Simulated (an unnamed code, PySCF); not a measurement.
How long does CCSD(T) take for C3H4O2?

C3H4O2 (SMILES C=COC=O) has 9 atoms, and is taken here as neutral and with spin multiplicity 1. A run at the CCSD(T)/def2-TZVPP level (211 basis functions) took 2.0 min in the unnamed code, on 2 threads of an Arm Neoverse V1.

Neighbour distances: C–O 1.19 to 1.38 Å, C–C 1.32 Å, C–H 1.08 to 1.10 Å. Single points, computed with the unnamed code. Each one ran with 2 threads of an Arm Neoverse V1.

Method     Basis                       Energy (hartree)  Correlation energy (hartree)  HOMO–LUMO gap (eV)  Dipole (D)  Wall time  Notes
BLYP-D4    def2-TZVPP (211 functions)  −267.20219        –                             4.67                –           2.5 s
revPBE-D4  def2-TZVPP (211 functions)  −267.19569        –                             4.72                –           2.5 s
B97M-V     def2-TZVPP (211 functions)  −267.20924        –                             5.25                –           11 s
r²SCAN-D4  def2-TZVPP (211 functions)  −267.11092        –                             5.13                1.72        6.0 s      also forces
HF         pcseg-2 (206 functions)     −265.72544        –                             –                   1.92        4.3 s      unrestricted; density fitting; also forces
HSE06-D4   def2-TZVPP (211 functions)  −266.94101        –                             6.16                –           3.3 s
PBE0-D4    def2-TZVPP (211 functions)  −266.95450        –                             6.95                –           3.0 s
ωB97X-V    def2-TZVPP (211 functions)  −267.16519        –                             11.63               –           8.5 s
B2PLYP     def2-TZVPP (211 functions)  −267.05427        –                             –                   –           6.5 s      5 frozen orbitals
MP2        def2-QZVPP (405 functions)  −266.75750        −1.00483                      –                   –           25 s       5 frozen orbitals
RPA@PBE    def2-TZVPP (211 functions)  −267.15184        −1.47097                      –                   –           6.0 s      5 frozen orbitals
CCSD(T)    def2-TZVPP (211 functions)  −266.73944        −0.99875                      –                   –           2.0 min    5 frozen orbitals

At the same numerical settings on the same kind of machine, B2PLYP/def2-TZVPP took about 2.6 times as long as BLYP-D4/def2-TZVPP, RPA@PBE/def2-TZVPP about 2.4 times and CCSD(T)/def2-TZVPP about 48 times. No ratio to BLYP-D4/def2-TZVPP is drawn for r²SCAN-D4/def2-TZVPP or MP2/def2-QZVPP, since the runs differ in settings.

Neighbour distances: C–O 1.19 to 1.38 Å, C–C 1.32 Å, C–H 1.08 to 1.10 Å. NMR calculations, computed with PySCF 2.14.0 (with in-house routines). Settings: pcSseg-2 (236 functions); density fitting. Each one ran with 1 thread of an Arm Neoverse V1.

Method   Mean C shielding (ppm)  Mean H shielding (ppm)  HOMO–LUMO gap (eV)
KT3      53.7                    25.18                   4.74
ωB97X-D  44.4                    25.07                   10.54

The CCSD(T)/def2-TZVPP run was launched with:
    dft run in.yaml --threads 2 --pin off --events-out ev --progress --plain --max-ram 4352MiB

Times are wall-clock times, each measured once on a host shared with other jobs, which makes it rough. The unnamed code was a development build of December 2026, and later builds may differ in speed. Unless noted, its times include a search for a lower state from other starts. Results belong to these settings; their convergence is not shown here.
